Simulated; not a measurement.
# The cost of calculations on C7H19NSi

C7H19NSi has 28 atoms, and is taken here with a charge of +1 and with spin multiplicity 2. A run at the PBE0-D4/def2-TZVP level (399 basis functions) took 8.5 s, on one NVIDIA H100 GPU and 2 threads of an AMD EPYC 7R13 (Zen 3).

Neighbour distances include: Si–N 1.75 Å, Si–C 1.88 to 1.89 Å, C–N 1.47 Å, C–C 1.53 to 1.54 Å. Single points, computed with an electronic-structure code. Settings: def2-TZVP (399 functions); unrestricted; no search from other starts. Each one ran with one NVIDIA H100 GPU and 2 threads of an AMD EPYC 7R13 (Zen 3).

| Method | Energy (hartree) | Wall time | Notes |
| --- | --- | --- | --- |
| PBE-D4 | −621.73997 | 12 s | started from an earlier run |
| PBE0-D4 | −621.82149 | 8.5 s |  |
| ωB97X-V | −622.19528 | 8.5 s | started from an earlier run |

No ratio to PBE-D4 is drawn for PBE0-D4 or ωB97X-V, because of different settings or a start from an earlier run. A busy host probably lengthened the run of PBE-D4.

The PBE0-D4 run was launched with `dft run in.yaml --threads 2 --pin off --events-out ev --progress --plain --max-ram 22528MiB --backend cuda --devices 0, --max-vram 18GiB`.

Each time is the wall time of a single run on a shared host, where other jobs can slow it. Other jobs may have used the GPU too. The times of the program are those of a development build of December 2026. Results belong to these settings; their convergence is not shown here.
